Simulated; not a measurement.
# The cost of calculations on CH4BrNaSi2

CH4BrNaSi2 has 9 atoms, and is taken here as neutral and with spin multiplicity 1. A run at the CCSD(T)/def2-SVP level (117 basis functions) finished in 14 s, on 2 threads of an Arm Neoverse V2. Every run below took under a minute.

Neighbour distances include: Si–Br 2.36 Å, Na–Br 2.81 Å, Na–Si 2.75 Å, Si–C 1.76 to 1.81 Å. Single points, computed with an electronic-structure code. Hardware for each run: 2 threads of an Arm Neoverse V2.

| Method | Basis | Energy (hartree) | Correlation energy (hartree) | HOMO–LUMO gap (eV) | Dipole (D) | Wall time | Notes |
| --- | --- | --- | --- | --- | --- | --- | --- |
| PBE0 | def2-TZVPD (251 functions) | −3355.31530 | – | 4.54 | 5.50 | 14 s | also forces |
| MP2 | def2-TZVPP (251 functions) | −3353.24619 | −0.85229 | – | – | 7.8 s | 21 frozen orbitals |
| CCSD(T) | def2-SVP (117 functions) | −3352.39690 | −0.62470 | – | – | 14 s | 21 frozen orbitals |

No ratio to PBE0/def2-TZVPD is drawn for MP2/def2-TZVPP or CCSD(T)/def2-SVP, since the runs differ in settings.

Another geometry was used too. Neighbour distances include: Si–Br 2.47 Å, Na–Br 2.98 Å, Na–Si 2.75 Å, Si–C 1.81 to 1.82 Å. Single point, run with an electronic-structure code. Settings: def2-SVP (117 functions); no search from other starts. r²SCAN-D4 took 2.7 s on 2 threads of an Arm Neoverse V2. Result: energy −3355.25053 hartree.

The CCSD(T)/def2-SVP run was launched with `dft run input.yaml --threads 2 --pin off --max-ram 4350MiB --events-out events.jsonl --progress --plain --runs-dir runs`.

Times are wall-clock times, each measured once on a shared host, where other jobs can slow it. The program was a development build of December 2026, and later builds may differ in speed. Unless noted, its times include a search for a lower state from other starts. Results belong to these settings; their convergence is not shown here.
